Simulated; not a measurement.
# LuPdBi: results and run times by method

The system is a crystal of composition LuPdBi. A relaxation of cell and atoms at the r²SCAN level (3 atoms, 12×12×12 k mesh) finished in 3.5 min, on 1 thread of an Arm Neoverse V1. Every run below took under five minutes.

Starting cell: 3 atoms, space group F-43m, edges of 4.666 Å, angles of 60°, 23.94 Å³ per atom. Relaxations of cell and atoms, run with an electronic-structure code. Settings: a 12×12×12 k mesh; no spin polarisation. Hardware for each run: 1 thread of an Arm Neoverse V1.

| Method | Basis | Relaxed volume (Å³/atom) | Gap (eV) | Wall time |
| --- | --- | --- | --- | --- |
| PBE | PAW, 420 eV | 24.68 | none | 2.4 min |
| r²SCAN | PAW, 500 eV | 24.02 | none | 3.5 min |

No cost ratio is given, since the runs differ in settings.

The r²SCAN run was launched with `dft run input.yaml --threads 1 --pin off --max-ram 2560MiB --backend cpu --events-out ev --progress --plain --runs-dir out`.

Times are wall-clock times, each measured once on a shared host, where other jobs can slow it. The program was a development build of December 2026, and later builds may differ in speed. Results belong to these settings; their convergence is not shown here.
